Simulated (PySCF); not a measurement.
# How long does WP04 take for C7H14?

C7H14 (SMILES CCCCC1CC1) has 21 atoms, and is taken here as neutral and with spin multiplicity 1. An NMR calculation at the WP04/pcSseg-1 level (189 basis functions) needed 36 s in PySCF, on 1 thread of an Intel Xeon at 2.6 GHz. Every run below took under a minute.

Neighbour distances: C–C 1.50 to 1.52 Å, C–H 1.09 to 1.11 Å. NMR calculations, run with PySCF 2.14.0 (with in-house routines). Settings: pcSseg-1 (189 functions); density fitting. Hardware for each run: 1 thread of an Intel Xeon at 2.6 GHz.

| Method | Mean C shielding (ppm) | Mean H shielding (ppm) | HOMO–LUMO gap (eV) | Wall time | Notes |
| --- | --- | --- | --- | --- | --- |
| BP86 | 157.6 | 30.43 | 7.52 | 39 s |  |
| WP04 | 151.2 | 30.77 | 9.15 | 36 s | continuum solvent, chloroform; also field gradients |

No cost ratio is given, since the runs differ in settings.

Times are wall-clock times, each measured once on a shared host, where other jobs can slow it. The results hold for the settings shown, and need not be converged.
